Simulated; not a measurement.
# SnHCl2F: results and run times by method

SnHCl2F has 5 atoms, and is taken here as neutral and with spin multiplicity 1. A run at the PBE0-D4/def2-SVP level needed 27 s, on 4 threads of an Arm Neoverse V2. Every run below took under a minute.

Neighbour distances at the start: Sn–Cl 2.42 Å, Sn–F 1.98 Å, Sn–H 1.80 Å, Cl–H 1.38 Å. Geometry optimisation, run with an electronic-structure code. Settings: def2-mTZVP (102 functions); core potential. BLYP-D4 took 21 s on 2 threads of an Arm Neoverse V1. Result: energy −1235.27298 hartree, dipole 3.43 D.

Another geometry was used too. Neighbour distances: Sn–Cl 2.38 to 2.59 Å, Cl–H 1.64 Å. No bond of normal length joins SnHCl2 and F, which come within 1.18 Å. The geometry need not be a minimum. Single point with forces, run with an electronic-structure code. Settings: def2-SVP; no search from other starts; core potential. PBE0-D4 took 27 s on 4 threads of an Arm Neoverse V2. Result: energy −1234.48622 hartree.

The PBE0-D4/def2-SVP run was launched with `dft run in.yaml --threads 4 --pin off --events-out ev --progress --plain --max-ram 9574MiB`.

Times are wall-clock times, each measured once on a host shared with other jobs, which makes it rough. The program was a development build of December 2026, and later builds may differ in speed. Unless noted, its times include a search for a lower state from other starts. Results belong to these settings; their convergence is not shown here.
